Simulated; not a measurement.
# How long does CCSD(T) take for C3H5ClF2Si?

C3H5ClF2Si (SMILES FCC=C(Cl)[SiH2]F) has 12 atoms, and is taken here as neutral and with spin multiplicity 1. A run at the CCSD(T)/def2-SVP level (131 basis functions) needed 20 s, on 4 threads of an Arm Neoverse V1. Every run below took under a minute.

Neighbour distances include: C–Cl 1.75 Å, Si–F 1.63 Å, Si–C 1.90 Å, C–F 1.39 Å. Single points, run with an electronic-structure code. Each run used 4 threads of an Arm Neoverse V1.

| Method | Basis | Energy (hartree) | Correlation energy (hartree) | Wall time | Notes |
| --- | --- | --- | --- | --- | --- |
| MP2 | def2-TZVPP (309 functions) | −1065.31021 | −1.29295 | 8.7 s | 15 frozen orbitals |
| CCSD(T) | def2-SVP (131 functions) | −1064.44988 | −1.08169 | 20 s | 15 frozen orbitals |

No ratio is drawn from the two times, since the runs differ in settings.

Another geometry was used too. Neighbour distances include: C–Cl 1.74 Å, Si–F 1.61 Å, Si–C 1.90 Å, C–F 1.37 Å. Single point, computed with an electronic-structure code. Settings: def2-SVP (131 functions); no search from other starts. r²SCAN-D4 took 1.9 s on 4 threads of an Arm Neoverse V1. Result: energy −1066.04161 hartree.

The CCSD(T)/def2-SVP run was launched with `dft run input.yaml --threads 4 --pin off --max-ram 7830MiB --events-out events.jsonl --progress --plain --runs-dir runs`.

Each time is the wall time of a single run on a shared host, where other jobs can slow it. The program was a development build of December 2026, and later builds may differ in speed. Unless noted, its times include a search for a lower state from other starts. Results belong to these settings; their convergence is not shown here.
